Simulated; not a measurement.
# Timings for Ga2H4O2Cl2: HF and r²SCAN

Ga2H4O2Cl2 has 10 atoms, and is taken here as neutral and with spin multiplicity 1. A run at the r²SCAN-D4/def2-SVP level (148 basis functions) needed 2.1 s, on 2 threads of a virtual AMD Turin (Zen 5). Every run below took under ten seconds.

Neighbour distances: Ga–Cl 2.35 to 2.50 Å, Ga–O 2.31 Å, O–H 0.96 to 1.00 Å. No bond of normal length joins Ga2H2OCl2 and H2O, which come within 2.40 Å. Single points, computed with an electronic-structure code. Each run used 2 threads of a virtual AMD Turin (Zen 5).

| Method | Basis | Energy (hartree) | HOMO–LUMO gap (eV) | Wall time | Notes |
| --- | --- | --- | --- | --- | --- |
| r²SCAN-D4 | def2-SVP (148 functions) | −4922.07170 | 3.62 | 2.1 s | no search from other starts |
| HF | STO-3G (68 functions) | −4860.93468 | – | 4.2 s |  |

No cost ratio is given, since the runs differ in settings.

The r²SCAN-D4/def2-SVP run was launched with `dft run input.yaml --threads 2 --pin off --max-ram 6090MiB --events-out events.jsonl --progress --plain --runs-dir runs`.

Each time is the wall time of a single run on a host shared with other jobs, which makes it rough. The times of the program are those of a development build of December 2026. Unless noted, its times include a search for a lower state from other starts. The results hold for the settings shown, and need not be converged.
